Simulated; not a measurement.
How long does r²SCAN take for Si3H3OCl?

Si3H3OCl has 8 atoms, and is taken here as neutral and with spin multiplicity 1. A run at the r²SCAN-D4/def2-SVP level (101 basis functions) took 1.1 s, on 2 threads of an Intel Xeon 6975P-C (Granite Rapids).

Neighbour distances: Si–Cl 2.16 Å, Si–Si 2.28 Å, Si–O 1.57 to 1.70 Å, Si–H 1.48 to 1.50 Å. Single points, run with an electronic-structure code. Each one ran with 2 threads of an Intel Xeon 6975P-C (Granite Rapids).

Method     Basis                     Energy (hartree)  HOMO–LUMO gap (eV)  Wall time  Notes
r²SCAN-D4  def2-SVP (101 functions)  −1405.11015       2.20                1.1 s      no search from other starts
HF         STO-3G (44 functions)     −1387.00957       –                   0.16 s

No ratio is drawn from the two times, since the runs differ in settings.

The r²SCAN-D4/def2-SVP run was launched with:
    dft run input.yaml --threads 2 --pin off --max-ram 4350MiB --events-out events.jsonl --progress --plain --runs-dir runs

Each time is the wall time of a single run on a shared host, where other jobs can slow it. The times of the program are those of a development build of December 2026. Unless noted, its times include a search for a lower state from other starts. Results belong to these settings; their convergence is not shown here.
